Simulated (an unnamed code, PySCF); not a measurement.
# C2H6BN at 10 levels of theory: results, times and hardware

C2H6BN (SMILES C=CBN) has 10 atoms, and is taken here as neutral and with spin multiplicity 1.

Neighbour distances include: C–C 1.33 Å, B–N 1.38 Å, B–C 1.56 Å, N–H 1.01 Å. Single points, computed with PySCF 2.14.0. Each run used 1 thread of an Intel Xeon at 2.7 GHz.

| Method | Basis | Energy (hartree) | Correlation energy (hartree) | HOMO–LUMO gap (eV) | Dipole (D) | Wall time | Notes |
| --- | --- | --- | --- | --- | --- | --- | --- |
| PBE | 6-31+G* (84 functions) | −159.21576 | – | 4.74 | 1.72 | 50 s | also forces |
| r²SCAN | 3-21G (48 functions) | −158.47040 | – | 5.42 | 2.07 | 30 s | also forces |
| HF | def2-SVP (86 functions) | −158.27058 | – | 13.31 | 1.62 | 9.9 s | also forces |
| B3LYP | 6-31G* (72 functions) | −159.44435 | – | 6.60 | 1.76 | 33 s | Cartesian functions; also forces |
| PBE0 | def2-SVP (86 functions) | −159.12578 | – | 7.00 | 1.83 | 39 s | also forces |
| TPSSh | 6-31+G* (84 functions) | −159.45712 | – | 5.74 | 1.69 | 67 s | also forces |
| CCSD(T) | STO-3G (26 functions) | −156.67966 | −0.26572 | – | – | 2.9 s | 4 frozen orbitals |

On like hardware and at like settings, TPSSh/6-31+G* took about 1.4 times as long as PBE/6-31+G*. No ratio to PBE/6-31+G* is drawn for the other higher levels, since the runs differ in settings.

Another geometry was used too. Neighbour distances include: C–C 1.33 Å, B–N 1.39 Å, B–C 1.55 Å, N–H 1.00 to 1.01 Å. Single points, run with the unnamed code. Settings: def2-TZVPP (208 functions). Each run used 2 threads of an Intel Xeon Platinum 8375C (Ice Lake).

| Method | Energy (hartree) | Correlation energy (hartree) | HOMO–LUMO gap (eV) | Notes |
| --- | --- | --- | --- | --- |
| PBE-D4 | −159.29191 | – | – |  |
| r²SCAN-D4 | −159.41034 | – | – |  |
| PBE0-D4 | −159.31278 | – | 6.86 |  |
| CCSD(T) | −159.15757 | −0.70321 | – | 4 frozen orbitals |

The CCSD(T)/def2-TZVPP run was launched with `dft run in.yaml --threads 2 --pin off --events-out ev --progress --plain --max-ram 4352MiB`.

Times are wall-clock times, each measured once on a host shared with other jobs, which makes it rough. The results hold for the settings shown, and need not be converged.
